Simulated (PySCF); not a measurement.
# The cost of calculations on C9H16N

C9H16N (SMILES C[N+](C)(C)C1C=CC=CC1) has 26 atoms, and is taken here with a charge of +1 and with spin multiplicity 1. A run at the ωB97X-D3(BJ)/ma-def2-SVP level (260 basis functions) took 33 s in PySCF, on 1 thread of an Arm Neoverse V2.

Neighbour distances: C–N 1.49 to 1.57 Å, C–C 1.34 to 1.53 Å, C–H 1.09 to 1.11 Å. Single points, computed with PySCF 2.14.0 (with in-house routines). Settings: ma-def2-SVP (260 functions); density fitting. Each run used 1 thread of an Arm Neoverse V2.
- LDA: 46 s; energy −403.05310 hartree, HOMO–LUMO gap 3.40 eV
- ωB97X-D3(BJ): 33 s; energy −407.01205 hartree, HOMO–LUMO gap 9.71 eV

On like hardware and at like settings, ωB97X-D3(BJ) took about 0.72 times as long as LDA. A ratio under one can come from fewer iterations or a quieter host.

Times are wall-clock times, each measured once on a host shared with other jobs, which makes it rough. The results hold for the settings shown, and need not be converged.
